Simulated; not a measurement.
# Timings for LuLaO3: PBE and r²SCAN

The system is a crystal of composition LuLaO3. A run at the r²SCAN level (10 atoms, 6×6×6 k mesh) finished in 43 s, on 1 thread of an Intel Xeon at 2.7 GHz. Every run below took under a minute.

Cell: 10 atoms, space group R-3c, edges of 5.954 Å, angles of 60.5°, 15.08 Å³ per atom. Single points with forces and stress, computed with an electronic-structure code. Settings: no spin polarisation. Hardware for each run: 1 thread of an Intel Xeon at 2.7 GHz.

| Method | Basis | k mesh | Gap (eV) | Pressure (GPa) | Largest force (eV/Å) | Wall time |
| --- | --- | --- | --- | --- | --- | --- |
| PBE | PAW, 420 eV | 3×3×3 | 3.92 | 0.0 | 0.000 | 5.7 s |
| r²SCAN | PAW, 500 eV | 6×6×6 | 4.43 | −2.9 | 0.117 | 43 s |

No cost ratio is given, since the runs differ in settings.

The r²SCAN run was launched with `dft run input.yaml --threads 1 --pin off --max-ram 2560MiB --backend cpu --events-out ev --progress --plain --runs-dir out`.

Each time is the wall time of a single run on a shared host, where other jobs can slow it. The program was a development build of December 2026, and later builds may differ in speed. Gaps are read on the k mesh, which can miss the band edges. The results hold for the settings shown, and need not be converged.
